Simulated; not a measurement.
# CH4AgO: results and run times by method

CH4AgO (SMILES CO.[Ag+]) has 7 atoms, and is taken here with a charge of +1 and with spin multiplicity 1. A run at the CCSD(T)/def2-TZVPPD level (201 basis functions) finished in 74 s, on 4 threads of an Arm Neoverse V2. Every run below took under five minutes.

Neighbour distances: C–O 1.45 Å, O–H 0.96 Å, C–H 1.09 Å. No bond of normal length joins Ag and CH4O, which come within 3.27 Å. Single points, computed with an electronic-structure code. Settings: def2-TZVPPD (201 functions); core potential. Each run used 4 threads of an Arm Neoverse V2.

| Method | Energy (hartree) | Correlation energy (hartree) | HOMO–LUMO gap (eV) | Wall time | Notes |
| --- | --- | --- | --- | --- | --- |
| PBE-D4 | −262.35431 | – | – | 1.4 s |  |
| r²SCAN-D4 | −262.46202 | – | – | 2.6 s |  |
| B3LYP-D4 | −262.54722 | – | – | 1.6 s |  |
| PBE0-D4 | −262.35239 | – | 2.78 | 1.4 s |  |
| ωB97M-V | −262.37497 | – | – | 4.9 s |  |
| CCSD(T) | −262.07138 | −1.06988 | – | 74 s | 2 frozen orbitals |

At the same numerical settings on the same kind of machine, r²SCAN-D4 took about 1.9 times as long as PBE-D4, ωB97M-V about 3.5 times and CCSD(T) about 53 times.

The CCSD(T) run was launched with `dft run in.yaml --threads 4 --pin off --events-out ev --progress --plain --max-ram 9574MiB`.

Times are wall-clock times, each measured once on a shared host, where other jobs can slow it. The times of the program are those of a development build of December 2026. Unless noted, its times include a search for a lower state from other starts. Results belong to these settings; their convergence is not shown here.
